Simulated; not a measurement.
# What r²SCAN and CCSD(T) cost for GeSi3H10S

GeSi3H10S (SMILES [SiH3][SiH]([GeH3])[SiH2]S) has 15 atoms, and is taken here as neutral and with spin multiplicity 1. A run at the CCSD(T)/def2-SVP level (154 basis functions) needed 44 s, on 2 threads of an Intel Xeon at 2.7 GHz. Every run below took under a minute.

Neighbour distances include: Ge–Si 2.40 Å, Si–S 2.17 Å, Si–Si 2.34 to 2.35 Å, Ge–H 1.54 Å. Single points, computed with an electronic-structure code. Each run used 2 threads of an Intel Xeon at 2.7 GHz.

| Method | Basis | Energy (hartree) | Correlation energy (hartree) | Wall time | Notes |
| --- | --- | --- | --- | --- | --- |
| MP2 | def2-TZVPP (356 functions) | −3346.41085 | −0.82297 | 21 s | 29 frozen orbitals |
| CCSD(T) | def2-SVP (154 functions) | −3345.65675 | −0.77855 | 44 s | 29 frozen orbitals |

No cost ratio is given, since the runs differ in settings.

Another geometry was used too. Neighbour distances include: Ge–Si 2.35 Å, Si–S 2.16 Å, Si–Si 2.32 to 2.34 Å, Ge–H 1.50 Å. Single point, run with an electronic-structure code. Settings: def2-SVP (154 functions); no search from other starts. r²SCAN-D4 took 3.3 s on 2 threads of an Intel Xeon at 2.7 GHz. Result: energy −3348.92977 hartree, HOMO–LUMO gap 4.84 eV.

The CCSD(T)/def2-SVP run was launched with `dft run input.yaml --threads 2 --pin off --max-ram 5220MiB --events-out events.jsonl --progress --plain --runs-dir runs`.

Times are wall-clock times, each measured once on a shared host, where other jobs can slow it. The times of the program are those of a development build of December 2026. Unless noted, its times include a search for a lower state from other starts. Results belong to these settings; their convergence is not shown here.
